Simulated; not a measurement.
What LDA and CCSD(T) cost for SnSiH4F2

SnSiH4F2 (SMILES [F][SnH]([F])[SiH3]) has 8 atoms, and is taken here as neutral and with spin multiplicity 1. A run at the CCSD(T)/def2-TZVPP level (210 basis functions) finished in 62 s, on 4 threads of an Intel Xeon Platinum 8175M (Skylake). Every run below took under five minutes.

Neighbour distances: Sn–Si 2.56 Å, Sn–F 1.92 Å, Sn–H 1.70 Å, Si–H 1.48 Å. Single points, run with an electronic-structure code. Settings: core potential. Each one ran with 4 threads of an Intel Xeon Platinum 8175M (Skylake).

Method        Basis                       Energy (hartree)  Correlation energy (hartree)  HOMO–LUMO gap (eV)  Dipole (D)  Wall time  Notes
LDA           def2-TZVPP (210 functions)  −703.24120        –                             5.35                –           1.0 s
BLYP-D4       def2-TZVPP (210 functions)  −705.98249        –                             5.42                –           1.4 s
B97M-V        def2-TZVPP (210 functions)  −705.90202        –                             6.13                –           5.5 s
r²SCAN-D4     def2-TZVPP (210 functions)  −706.01813        –                             6.14                4.05        3.0 s      also forces
CAM-B3LYP-D4  def2-TZVPP (210 functions)  −705.99621        –                             9.87                –           2.6 s
HSE06-D4      def2-TZVPP (210 functions)  −705.72051        –                             6.90                –           2.5 s
PBE0-D4       def2-TZVPP (210 functions)  −705.73757        –                             7.66                –           2.0 s
B2PLYP        def2-TZVPP (210 functions)  −705.60698        –                             –                   –           3.8 s      11 frozen orbitals
MP2           def2-QZVPP (386 functions)  −704.90048        −1.22598                      –                   –           11 s       11 frozen orbitals
RPA@PBE       def2-TZVPP (210 functions)  −705.05290        −1.47380                      –                   –           4.4 s      11 frozen orbitals
CCSD(T)       def2-TZVPP (210 functions)  −704.65391        −1.00158                      –                   –           62 s       11 frozen orbitals

On like hardware and at like settings, B2PLYP/def2-TZVPP took about 3.8 times as long as LDA/def2-TZVPP, RPA@PBE/def2-TZVPP about 4.4 times and CCSD(T)/def2-TZVPP about 62 times. No ratio to LDA/def2-TZVPP is drawn for r²SCAN-D4/def2-TZVPP or MP2/def2-QZVPP, since the runs differ in settings.

The CCSD(T)/def2-TZVPP run was launched with:
    dft run in.yaml --threads 4 --pin off --events-out ev --progress --plain --max-ram 10444MiB

Each time is the wall time of a single run on a shared host, where other jobs can slow it. The program was a development build of December 2026, and later builds may differ in speed. Unless noted, its times include a search for a lower state from other starts. Results belong to these settings; their convergence is not shown here.
